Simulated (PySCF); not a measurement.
Timings for C5H6F4O: revPBE and PBE0

C5H6F4O (SMILES FC1OCC1CC(F)(F)F) has 16 atoms, and is taken here as neutral and with spin multiplicity 1. An NMR calculation at the PBE0/pcSseg-1 level (200 basis functions) finished in 29 s in PySCF, on 1 thread of an Intel Xeon Platinum 8488C (Sapphire Rapids). Every run below took under five minutes.

Neighbour distances: C–F 1.34 to 1.37 Å, C–O 1.39 to 1.44 Å, C–C 1.52 to 1.54 Å, C–H 1.09 to 1.10 Å. NMR calculations with field gradients, run with PySCF 2.14.0 (with in-house routines). Settings: pcSseg-1 (200 functions); density fitting.

Method  Mean C shielding (ppm)  Mean H shielding (ppm)  HOMO–LUMO gap (eV)  Wall time  Hardware
revPBE  98.8                    27.83                   7.21                72 s       1 thread, AMD EPYC 7R43 (Zen 3)
PBE0    105.0                   27.81                   9.67                29 s       1 thread, Intel Xeon Platinum 8488C (Sapphire Rapids)

No ratio is drawn from the two times, since the runs differ in hardware and settings.

Each time is the wall time of a single run on a shared host, where other jobs can slow it. Results belong to these settings; their convergence is not shown here.
